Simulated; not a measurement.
# What PBE and CCSD(T) cost for C3H4Cl2

C3H4Cl2 (SMILES ClC=CCCl) has 9 atoms, and is taken here as neutral and with spin multiplicity 1. A run at the CCSD(T)/def2-TZVPP level (233 basis functions) took 94 s, on 4 threads of an Arm Neoverse V2.

Neighbour distances: C–Cl 1.72 to 1.80 Å, C–C 1.32 to 1.48 Å, C–H 1.08 to 1.09 Å. Single points, computed with an electronic-structure code. Hardware for each run: 4 threads of an Arm Neoverse V2.

| Method | Basis | Energy (hartree) | Correlation energy (hartree) | HOMO–LUMO gap (eV) | Dipole (D) | Wall time | Notes |
| --- | --- | --- | --- | --- | --- | --- | --- |
| PBE-D4 | def2-TZVPP (233 functions) | −1036.65160 | – | 4.70 | 1.63 | 2.1 s | also forces |
| r²SCAN-D4 | def2-TZVPP (233 functions) | −1037.04385 | – | 5.11 | 1.73 | 4.0 s | also forces |
| PBE0-D4 | def2-TZVPP (233 functions) | −1036.73646 | – | 6.84 | – | 2.5 s |  |
| ωB97M-V | def2-TZVPP (233 functions) | −1037.07424 | – | 11.13 | 1.70 | 9.0 s | also forces |
| ωB97X-V | def2-TZVPP (233 functions) | −1037.00404 | – | 11.36 | – | 6.0 s |  |
| B2PLYP | def2-TZVPP (233 functions) | −1036.80729 | – | – | – | 4.2 s | 13 frozen orbitals |
| MP2 | def2-QZVPP (431 functions) | −1035.94591 | −0.93913 | – | – | 16 s | 13 frozen orbitals |
| CCSD(T) | def2-TZVPP (233 functions) | −1035.93879 | −0.96272 | – | – | 94 s | 13 frozen orbitals |

On like hardware and at like settings, r²SCAN-D4/def2-TZVPP took about 1.9 times as long as PBE-D4/def2-TZVPP, and ωB97M-V/def2-TZVPP about 4.4 times. No ratio to PBE-D4/def2-TZVPP is drawn for the other higher levels, since the runs differ in settings.

Neighbour distances at the start: C–Cl 1.73 to 1.82 Å, C–C 1.35 to 1.49 Å, C–H 1.10 to 1.11 Å. Geometry optimisations, run with an electronic-structure code.

| Method | Basis | Energy (hartree) | Dipole (D) | Wall time | Hardware |
| --- | --- | --- | --- | --- | --- |
| r²SCAN-D4 | def2-SVP (98 functions) | −1036.59477 | 1.78 | 43 s | 1 thread, Arm Neoverse V1 |
| PBE0-D4 | def2-TZVP (191 functions) | −1036.73488 | 1.72 | 23 s | 4 threads, Arm Neoverse V2 |

No cost ratio is given, since the runs differ in hardware and settings.

The CCSD(T)/def2-TZVPP run was launched with `dft run in.yaml --threads 4 --pin off --events-out ev --progress --plain --max-ram 10444MiB`.

Times are wall-clock times, each measured once on a shared host, where other jobs can slow it. The program was a development build of December 2026, and later builds may differ in speed. Unless noted, its times include a search for a lower state from other starts. Results belong to these settings; their convergence is not shown here.
